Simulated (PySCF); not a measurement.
# Timings for CH2CeO: PBE and TPSS

CH2CeO has 5 atoms, and is taken here with a charge of +2 and with spin multiplicity 1. A run at the TPSS level (69 basis functions) finished in 3.3 s in PySCF, on 2 threads of an Arm Neoverse V1, building on an earlier run. Every run below took under ten seconds.

Neighbour distances: Ce–O 2.43 Å, C–O 1.23 Å, C–H 1.11 Å. Single points with forces, computed with PySCF 2.14.0. Settings: Ce lcecp-0-SVP with ECP48, O def2-SVP, C def2-SVP, H def2-SVP (69 functions); density fitting; 2 f electrons in the core, outside the multiplicity; started from an earlier run. Each one ran with 2 threads of an Arm Neoverse V1.
- PBE: 2.5 s; energy −140.42009 hartree, HOMO–LUMO gap 3.77 eV
- TPSS: 3.3 s; energy −140.57429 hartree, HOMO–LUMO gap 4.15 eV

No cost ratio is given, because of a start from an earlier run.

The TPSS run was launched with `OMP_NUM_THREADS=2 python run.py`.

Each time is the wall time of a single run on a shared host, where other jobs can slow it. Results belong to these settings; their convergence is not shown here.
